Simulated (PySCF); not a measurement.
# How long does MP2 take for C2H10GeN?

C2H10GeN (SMILES C[NH+](C)[GeH3]) has 14 atoms, and is taken here with a charge of +1 and with spin multiplicity 1. A run at the MP2/pcseg-1 level (119 basis functions) needed 79 s in PySCF, on 1 thread of an Intel Xeon at 2.7 GHz. Every run below took under ten minutes.

Neighbour distances include: Ge–N 2.02 Å, C–N 1.47 Å, Ge–H 1.49 Å, N–H 1.02 Å. Single points with forces, run with PySCF 2.14.0. Each one ran with 1 thread of an Intel Xeon at 2.7 GHz.
- BLYP (def2-TZVP, 201 functions): 6.7 min; energy −2213.76096 hartree, HOMO–LUMO gap 7.22 eV
- TPSS (def2-SVP, 124 functions): 2.2 min; energy −2213.38475 hartree, HOMO–LUMO gap 7.71 eV
- HF (def2-SVP, 124 functions): 28 s; energy −2210.79244 hartree, HOMO–LUMO gap 16.44 eV
- B3LYP (6-31G*, 100 functions; Cartesian functions): 67 s; energy −2213.50529 hartree, HOMO–LUMO gap 9.11 eV
- PBE0 (def2-SVP, 124 functions): 85 s; energy −2212.94929 hartree, HOMO–LUMO gap 9.64 eV
- MP2 (pcseg-1, 119 functions; 12 frozen orbitals): 79 s; energy −2211.41279 hartree, correlation energy −0.57431 hartree

No ratio to BLYP/def2-TZVP is drawn for the higher levels, since the runs differ in settings.

The MP2/pcseg-1 run was launched with `OMP_NUM_THREADS=1 python job.py`.

Times are wall-clock times, each measured once on a host shared with other jobs, which makes it rough. Results belong to these settings; their convergence is not shown here.
